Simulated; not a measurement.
# How long does CCSD(T) take for Li2Cl2?

Li2Cl2 has 4 atoms, and is taken here as neutral and with spin multiplicity 3, which need not be its ground state. A run at the CCSD(T)/def2-TZVPP level (122 basis functions) needed 7.0 s, on 4 threads of an Arm Neoverse V1, building on an earlier run. Every run below took under ten seconds.

Neighbour distances: Li–Cl 2.39 Å, Li–Li 2.66 Å. Single points, computed with an electronic-structure code. Settings: unrestricted; no search from other starts. Each run used 4 threads of an Arm Neoverse V1.

| Method | Basis | Energy (hartree) | Correlation energy (hartree) | Wall time | Notes |
| --- | --- | --- | --- | --- | --- |
| PBE-D4 | def2-TZVP (102 functions) | −935.09696 | – | 1.2 s | started from an earlier run |
| B97M-V | def2-TZVP (102 functions) | −935.31649 | – | 5.5 s | started from an earlier run |
| r²SCAN-D4 | def2-TZVP (102 functions) | −935.44484 | – | 3.1 s | started from an earlier run |
| HF | 6-31G (44 functions) | −933.88883 | – | 0.25 s |  |
| B3LYP-D4 | def2-TZVP (102 functions) | −935.56357 | – | 1.5 s | started from an earlier run |
| BHLYP-D4 | def2-TZVP (102 functions) | −935.50970 | – | 1.5 s | started from an earlier run |
| LC-ωPBE | def2-TZVP (102 functions) | −935.22333 | – | 1.6 s | started from an earlier run |
| PBE-QIDH | def2-TZVP (102 functions) | −934.99962 | – | 2.1 s | 10 frozen orbitals; started from an earlier run |
| MP2 | def2-TZVP (102 functions) | −934.41839 | −0.44570 | 0.65 s | 10 frozen orbitals; started from an earlier run |
| RPA@PBE | def2-TZVP (102 functions) | −934.73586 | −0.79480 | 1.5 s | 10 frozen orbitals; started from an earlier run |
| CCSD(T) | def2-TZVPP (122 functions) | −934.49249 | −0.51729 | 7.0 s | 10 frozen orbitals; started from an earlier run |

No ratio to PBE-D4/def2-TZVP is drawn for the higher levels, because of different settings or a start from an earlier run.

The CCSD(T)/def2-TZVPP run was launched with `dft run in.yaml --threads 4 --pin off --events-out ev --progress --plain --max-ram 3916MiB`.

Each time is the wall time of a single run on a host shared with other jobs, which makes it rough. The program was a development build of December 2026, and later builds may differ in speed. Results belong to these settings; their convergence is not shown here.
